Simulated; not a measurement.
# The cost of calculations on C7H5O2Ru

C7H5O2Ru has 15 atoms, and is taken here with a charge of +1 and with spin multiplicity 1. A run at the PBE0-D4/def2-TZVP level (349 basis functions) took 12 s, on 4 threads of an Arm Neoverse V2.

Neighbour distances: Ru–C 1.87 to 2.31 Å, C–O 1.17 Å, C–C 1.43 to 1.45 Å, C–H 1.10 Å. Single points, computed with an electronic-structure code. Settings: def2-TZVP (349 functions); no search from other starts; core potential. Each run used 4 threads of an Arm Neoverse V2.
- PBE-D4 (started from an earlier run): 6.5 s; energy −514.65303 hartree, HOMO–LUMO gap 1.38 eV
- r²SCAN-D4 (started from an earlier run): 13 s; energy −514.91426 hartree, HOMO–LUMO gap 1.67 eV
- PBE0-D4: 12 s; energy −514.59650 hartree, HOMO–LUMO gap 3.53 eV

No ratio to PBE-D4 is drawn for r²SCAN-D4 or PBE0-D4, because of different settings or a start from an earlier run.

The PBE0-D4 run was launched with `dft run in.yaml --threads 4 --pin off --events-out ev --progress --plain --max-ram 6963MiB`.

Times are wall-clock times, each measured once on a shared host, where other jobs can slow it. The times of the program are those of a development build of December 2026. The results hold for the settings shown, and need not be converged.
